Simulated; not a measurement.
# Ca2O2: results and run times by method

Ca2O2 has 4 atoms, and is taken here with a charge of +1 and with spin multiplicity 2. A run at the CCSD(T)/def2-TZVPP level (134 basis functions) took 23 s, on 4 threads of an Intel Xeon 6975P-C (Granite Rapids), building on an earlier run. Every run below took under a minute.

Neighbour distances: Ca–Ca 2.95 Å, Ca–O 2.03 Å. Single points, computed with an electronic-structure code. Settings: unrestricted; no search from other starts; started from an earlier run. Hardware for each run: 4 threads of an Intel Xeon 6975P-C (Granite Rapids).
- PBE-D4 (def2-TZVP, 134 functions): 1.6 s; energy −1504.98063 hartree
- r²SCAN-D4 (def2-TZVP, 134 functions): 6.0 s; energy −1505.43011 hartree
- PBE0-D4 (def2-TZVP, 134 functions): 3.6 s; energy −1505.04290 hartree
- CCSD(T) (def2-TZVPP, 134 functions; 12 frozen orbitals): 23 s; energy −1504.09023 hartree, correlation energy −0.90398 hartree

No ratio to PBE-D4/def2-TZVP is drawn for r²SCAN-D4/def2-TZVP, PBE0-D4/def2-TZVP or CCSD(T)/def2-TZVPP, because of different settings or a start from an earlier run.

The CCSD(T)/def2-TZVPP run was launched with `dft run in.yaml --threads 4 --pin off --events-out ev --progress --plain --max-ram 3916MiB`.

Each time is the wall time of a single run on a shared host, where other jobs can slow it. The times of the program are those of a development build of December 2026. The results hold for the settings shown, and need not be converged.
